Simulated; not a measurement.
# What PBE and PBE0 cost for CBS

CBS (SMILES B#C[S]) has 3 atoms, and is taken here as neutral and with spin multiplicity 2. A geometry optimisation at the PBE0-D4/def2-SVP level (46 basis functions) took 2.4 min, on 1 thread of an AMD EPYC 7R43 (Zen 3).

Neighbour distances at the start: C–S 1.58 Å, B–C 1.44 Å. Geometry optimisations, run with an electronic-structure code. Settings: unrestricted. Each run used 1 thread of an AMD EPYC 7R43 (Zen 3).

| Method | Basis | Energy (hartree) | Correlation energy (hartree) | Dipole (D) | Wall time |
| --- | --- | --- | --- | --- | --- |
| PBE-D4 | def2-SVP (46 functions) | −460.54060 | – | 1.13 | 31 s |
| PBE0-D4 | def2-SVP (46 functions) | −460.56986 | – | 0.33 | 2.4 min |
| MP2 | def2-TZVP | −460.30344 | −0.34217 | – | 2.0 min |

No ratio to PBE-D4/def2-SVP is drawn for PBE0-D4/def2-SVP or MP2/def2-TZVP, because of different settings or possibly different numbers of steps. ⟨S²⟩ of the unrestricted determinant reaches 1.83, against 0.75 for a pure spin state.

Neighbour distances at the start: C–S 1.65 Å, B–C 1.28 Å. Geometry optimisation, run with an electronic-structure code. Settings: 6-31G (31 functions); unrestricted. r²SCAN-D4 took 35 s on 2 threads of an Arm Neoverse V1. Result: energy −460.84280 hartree, dipole 0.49 D.

⟨S²⟩ of the unrestricted determinant reaches 1.69, against 0.75 for a pure spin state.

The PBE0-D4/def2-SVP run was launched with `dft run input.yaml --threads 1 --pin off --max-ram 2560MiB --backend cpu --events-out ev --progress --plain --runs-dir out`.

Times are wall-clock times, each measured once on a shared host, where other jobs can slow it. The program was a development build of December 2026, and later builds may differ in speed. Unless noted, its times include a search for a lower state from other starts. Results belong to these settings; their convergence is not shown here.
